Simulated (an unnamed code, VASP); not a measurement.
Timings for Cu9In3P3: LDA and r²SCAN

The system is an interface cell of composition Cu9In3P3. A run at the r²SCAN level (15 atoms, 9×9×2 k mesh) needed 3.5 h in VASP, with 1 MPI rank on an AMD EPYC (Zen 5).

Cell: 15 atoms, edges of 4.177, 4.177 and 16.595 Å, angles of 90°, 90° and 120°. Single point with forces and stress, run with VASP 6.6.1. Settings: plane waves to 580 eV with PAW (Cu, In_d, P); a 9×9×2 k mesh; no spin polarisation. r²SCAN took 3.5 h with 1 MPI rank on an AMD EPYC (Zen 5). Result: no gap, largest force 0.026 eV/Å.

The time of r²SCAN includes a first step with PBE, which took 55 min.

Another structure of this composition, at the start: 15 atoms, edges of 4.177, 4.177 and 16.776 Å, angles of 90°, 90° and 120°. Relaxation of the atoms and part of the cell, run with the unnamed code. Further output: populations and fields on a grid. Settings: plane waves to 500 eV with PAW; a 9×9×2 k mesh; no spin polarisation; r²SCAN. Result: no gap.

Another structure of this composition: 15 atoms, edges of 4.121, 4.121 and 16.270 Å, angles of 90°, 90° and 120°. Single point with forces, stress and fields on a grid, computed with VASP 6.6.1. Settings: plane waves to 520 eV with PAW (Cu, In_d, P); a 9×9×2 k mesh; no spin polarisation. LDA took 43 min with 1 MPI rank on an Intel Xeon. Result: no gap, largest force 0.032 eV/Å.

Each step of the r²SCAN (VASP) run was launched with:
    mpirun -np 1 vasp_std > vasp.out

Each time is the wall time of a single run on a shared host, where other jobs can slow it. Results belong to these settings; their convergence is not shown here.
